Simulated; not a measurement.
# How long does MP2 take for C12H8I2?

C12H8I2 has 22 atoms, and is taken here as neutral and with spin multiplicity 1. A run at the MP2/def2-SVP level (260 basis functions) took 17 s, on 4 threads of an Arm Neoverse V2, building on an earlier run. Every run below took under a minute.

Neighbour distances: C–I 2.12 Å, C–C 1.39 to 1.49 Å, C–H 1.09 Å. Single points, run with an electronic-structure code. Each one ran with 4 threads of an Arm Neoverse V2.
- PBE-D4 (def2-SVP, 260 functions; no search from other starts; core potential; started from an earlier run): 7.0 s; energy −1056.58577 hartree, HOMO–LUMO gap 4.01 eV
- r²SCAN-D4 (def2-TZVP, 520 functions; no search from other starts; core potential; started from an earlier run; also forces): 35 s; energy −1057.64930 hartree, HOMO–LUMO gap 4.37 eV, dipole 1.90 D
- B3LYP (def2-SVPD, 374 functions; no search from other starts; core potential; also forces): 38 s; energy −1057.36557 hartree, dipole 1.81 D
- PBE0-D4 (def2-SVP, 260 functions; no search from other starts; core potential; started from an earlier run): 15 s; energy −1056.67542 hartree, HOMO–LUMO gap 5.95 eV
- MP2 (def2-SVP, 260 functions; 20 frozen orbitals; no search from other starts; core potential; started from an earlier run): 17 s; energy −1053.83431 hartree, correlation energy −1.80832 hartree
- RPA@HF (STO-3G, 122 functions; 48 frozen orbitals): 13 s; energy −14155.67907 hartree, correlation energy −0.80477 hartree

No ratio to PBE-D4/def2-SVP is drawn for the higher levels, because of different settings or a start from an earlier run.

The MP2/def2-SVP run was launched with `dft run in.yaml --threads 4 --pin off --events-out ev --progress --plain --max-ram 6963MiB`.

Times are wall-clock times, each measured once on a host shared with other jobs, which makes it rough. The program was a development build of December 2026, and later builds may differ in speed. Unless noted, its times include a search for a lower state from other starts. The results hold for the settings shown, and need not be converged.
